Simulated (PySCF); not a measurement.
# Timings for C3H11FSi3: OLYP and PBE0

C3H11FSi3 (SMILES C[Si]1(C)[SiH2][Si]1(C)F) has 18 atoms, and is taken here as neutral and with spin multiplicity 1. A run at the PBE0/def2-SVPD level (243 basis functions) took 14 s in PySCF, on 1 thread of an Arm Neoverse V2.

Neighbour distances include: Si–Si 2.35 to 2.40 Å, Si–F 1.65 Å, Si–C 1.91 Å, Si–H 1.47 Å. Single point, computed with PySCF 2.14.0 (with in-house routines). Settings: def2-SVPD (243 functions); density fitting. PBE0 took 14 s on 1 thread of an Arm Neoverse V2. Result: energy −1088.28323 hartree, HOMO–LUMO gap 4.99 eV, dipole 2.27 D.

The geometry is the same as above. NMR calculation, run with PySCF 2.14.0 (with in-house routines). Settings: aug-cc-pVDZ (272 functions); density fitting. OLYP took 40 s on 1 thread of an Arm Neoverse V2. Result: mean C shielding 193.9 ppm, mean H shielding 30.64 ppm, HOMO–LUMO gap 3.28 eV.

Each time is the wall time of a single run on a shared host, where other jobs can slow it. The results hold for the settings shown, and need not be converged.
